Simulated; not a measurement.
# What PBE and HSE06 cost for In8As8

The system is an interface cell of composition In8As8. A run at the HSE06 level (16 atoms, 6×6×1 k mesh) needed 65 s, on one NVIDIA H100 GPU and 2 threads of an AMD EPYC 7R13 (Zen 3). Every run below took under five minutes.

Cell: 16 atoms, edges of 4.375, 4.375 and 28.599 Å, angles of 90°, 90° and 120°. Single points, computed with an electronic-structure code. Settings: plane waves to 420 eV with PAW (an earlier set); no spin polarisation. Each run used one NVIDIA H100 GPU and 2 threads of an AMD EPYC 7R13 (Zen 3).
- PBE-D3(BJ) (9×9×1 mesh; also forces): 7.6 s; no gap
- HSE06 (6×6×1 mesh): 65 s; gap 0.13 eV

No ratio is drawn from the two times, since the runs differ in settings.

Another structure of this composition, at the start: 16 atoms, edges of 4.300, 4.300 and 28.090 Å, angles of 90°, 90° and 120°. Relaxation of the atoms and part of the cell, computed with an electronic-structure code. Settings: plane waves to 500 eV with PAW (an earlier set); a 9×9×2 k mesh; no spin polarisation. r²SCAN+rVV10 took 2.9 min on 4 threads of an Intel Xeon 6975P-C (Granite Rapids). Result: gap 0.14 eV.

The r²SCAN+rVV10 run was launched with `dft run input.yaml --threads 4 --pin off --max-ram 10240MiB --backend cpu --events-out ev --progress --plain --runs-dir out`.

Times are wall-clock times, each measured once on a shared host, where other jobs can slow it. Other jobs may have used the GPU too. The program was a development build of December 2026, and later builds may differ in speed. Gaps lie between the cell's highest filled and lowest empty level on the k mesh. The results hold for the settings shown, and need not be converged.
